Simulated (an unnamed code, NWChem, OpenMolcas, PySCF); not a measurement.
# Timings for CH5FOSn: PBE, CCSD(T) and more

CH5FOSn (SMILES FC[O][SnH3]) has 9 atoms, and is taken here as neutral and with spin multiplicity 1. A run at the CCSD(T)/def2-SVP level (93 basis functions) needed 59 s in the unnamed code, on 1 thread of an Arm Neoverse V1.

Neighbour distances include: Sn–O 1.99 Å, C–F 1.40 Å, C–O 1.35 Å, Sn–H 1.70 Å. Single points, run with the unnamed code. Settings: def2-SVP (93 functions); core potential. Each run used 1 thread of an Arm Neoverse V1.

| Method | Energy (hartree) | Correlation energy (hartree) | HOMO–LUMO gap (eV) | Wall time | Notes |
| --- | --- | --- | --- | --- | --- |
| PBE | −430.04398 | – | 5.23 | 9.3 s |  |
| SVWN5 | −428.39092 | – | 5.07 | 6.6 s |  |
| r²SCAN | −430.25583 | – | 5.95 | 17 s |  |
| HF | −428.23384 | – | 14.55 | 5.1 s |  |
| B3LYP | −430.35714 | – | 7.16 | 11 s |  |
| HSE06 | −430.05176 | – | 6.88 | 14 s |  |
| PBE0 | −430.06332 | – | 7.66 | 11 s |  |
| PBE-QIDH | −429.70747 | – | – | 15 s | 7 frozen orbitals |
| MP2 | −428.85894 | −0.62509 | – | 6.0 s | 7 frozen orbitals |
| RPA@PBE | −429.18593 | −1.00527 | – | 20 s | 7 frozen orbitals |
| CCSD(T) | −428.91254 | −0.67870 | – | 59 s | 7 frozen orbitals |

At the same numerical settings on the same kind of machine, PBE0 took about 1.2 times as long as PBE, MP2 about 0.65 times and RPA@PBE about 2.1 times. A ratio under one can come from fewer iterations or a quieter host. No ratio to PBE is drawn for PBE-QIDH or CCSD(T), because of different settings or possibly different loads on the hosts. MP2 gives 92 % of the correlation energy of CCSD(T).

The geometry is the same as above. Single points, computed with OpenMolcas 26.06. Settings: def2-SVP (93 functions); core potential. Each one ran with 1 thread of an Intel Xeon 6975P-C (Granite Rapids).

| Method | Energy (hartree) | Correlation energy (hartree) | HOMO–LUMO gap (eV) | Dipole (D) | Notes |
| --- | --- | --- | --- | --- | --- |
| PBE | −430.04398 | – | 5.23 | 1.49 | also forces |
| r²SCAN | −430.25576 | – | 5.95 | 1.60 | also forces |
| HF | −428.23384 | – | 14.55 | 1.90 | also forces |
| B3LYP | −430.35714 | – | 7.16 | 1.61 | also forces |
| B2PLYP | −429.81628 | – | – | – | 7 frozen orbitals |
| MP2 | −428.85894 | −0.62509 | – | – | 7 frozen orbitals |

The geometry is the same as above. Single points with forces, computed with PySCF 2.14.0. Settings: def2-TZVP (173 functions); core potential. Each run used 1 thread of an Arm Neoverse V2.

| Method | Energy (hartree) | HOMO–LUMO gap (eV) | Dipole (D) |
| --- | --- | --- | --- |
| BLYP | −430.45680 | 5.19 | 1.51 |
| TPSS | −430.49781 | 5.51 | 1.50 |
| HF | −428.50903 | 13.87 | 1.81 |
| CAM-B3LYP | −430.47456 | 9.82 | 1.68 |

The geometry is the same as above. Single points, computed with NWChem 7.3.0. Settings: def2-SVP (93 functions); core potential. Each one ran with 1 thread of an Intel Xeon Platinum 8259CL (Cascade Lake).

| Method | Energy (hartree) | Correlation energy (hartree) | HOMO–LUMO gap (eV) | Dipole (D) | Notes |
| --- | --- | --- | --- | --- | --- |
| PBE | −430.04398 | – | 5.23 | 1.48 | also forces |
| HF | −428.23384 | – | 14.55 | 1.90 | also forces |
| PBE0 | −430.06332 | – | 7.66 | 1.65 | also forces |
| MP2 | −428.85894 | −0.62509 | – | – | 7 frozen orbitals; also forces |
| CCSD(T) | −428.91254 | −0.67870 | – | – | 7 frozen orbitals |

MP2 gives 92 % of the correlation energy of CCSD(T).

The CCSD(T)/def2-SVP (unnamed code) run was launched with `dft run job.yaml --threads 1 --pin off --max-ram 3480MiB --events-out events.jsonl --progress --plain --runs-dir runs`.

Each time is the wall time of a single run on a shared host, where other jobs can slow it. The unnamed code was a development build of December 2026, and later builds may differ in speed. Unless noted, its times include a search for a lower state from other starts. Results belong to these settings; their convergence is not shown here.
